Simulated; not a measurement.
# How long does PBE0 take for CH7OSi?

CH7OSi (SMILES C[SiH2][OH2+]) has 10 atoms, and is taken here with a charge of +1 and with spin multiplicity 3, which need not be its ground state. A run at the PBE0/def2-TZVPD level (183 basis functions) finished in 33 s, on 1 thread of an Intel Xeon at 2.5 GHz (Skylake/Cascade Lake). Every run below took under a minute.

Neighbour distances include: Si–O 1.88 Å, Si–C 1.84 Å, Si–H 1.48 Å, O–H 0.98 Å. Single point, run with an electronic-structure code. Settings: def2-TZVPD (183 functions); unrestricted. PBE0 took 33 s on 1 thread of an Intel Xeon at 2.5 GHz (Skylake/Cascade Lake). Result: energy −406.34074 hartree.

Another geometry was used too. Neighbour distances include: Si–O 1.95 Å, Si–C 1.88 Å, Si–H 1.45 Å, O–H 0.97 Å. Single point, computed with an electronic-structure code. Settings: def2-SVP (81 functions); unrestricted; no search from other starts. r²SCAN-D4 took 8.1 s on 1 thread of an Intel Xeon at 2.5 GHz (Skylake/Cascade Lake). Result: energy −406.26710 hartree.

The PBE0/def2-TZVPD run was launched with `dft run input.yaml --threads 1 --pin off --max-ram 2610MiB --events-out events.jsonl --progress --plain --runs-dir runs`.

Each time is the wall time of a single run on a host shared with other jobs, which makes it rough. The program was a development build of December 2026, and later builds may differ in speed. Unless noted, its times include a search for a lower state from other starts. Results belong to these settings; their convergence is not shown here.
